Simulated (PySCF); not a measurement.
```csv
atom,x (Å),y (Å),z (Å)
C,1.2211,0.6745,-0.0762
B,0.5577,-0.7026,0.2460
C,-0.9755,-0.9269,0.4805
C,-1.9093,0.2758,0.4507
H,2.2504,0.7722,0.3005
H,0.6323,1.5627,0.1963
H,1.3142,0.6832,-1.1825
H,1.2671,-1.6917,0.2632
H,-1.2920,-1.6950,-0.2537
H,-1.0609,-1.4733,1.4416
H,-2.9599,-0.0066,0.6207
H,-1.6418,1.0141,1.2232
H,-1.8651,0.7976,-0.5185
```

Geometry: PBE0-D3(BJ)/def2-SVP.

Level of theory: PySCF 2.14, PBE0/def2-SVP.

[The picture that belongs here is missing.]

C3H9B (SMILES CBCC). Electron density and electron localisation function along straight lines between neighbouring atoms. The curves leave out the atomic cores.

What kind of bonding do the profiles show?

Answer. B–H (1.22 Å): ρ at the midpoint is about 1.2 e/Å³; the ELF climbs to about 1 towards the hydrogen, as it does in any bond to H: a covalent bond by its length.
C–B (1.56 Å): the density is about 1.4 e/Å³ at the midpoint; the ELF peaks at about 1 between the atoms, as expected for localised, shared-pair bonding.
C–C (1.52 Å): the density is about 1.6 e/Å³ at the midpoint; the ELF peaks at about 0.95 between the atoms (a shared electron pair).
C–H (1.10 Å): the density is about 1.9 e/Å³ at the midpoint; the ELF climbs to about 1 towards the hydrogen: a covalent bond by its length.

Run time: the PBE0/pcSseg-1 NMR shielding run behind this (13 atoms in its input) needed 9.2 s of wall time on one thread (processor not recorded).
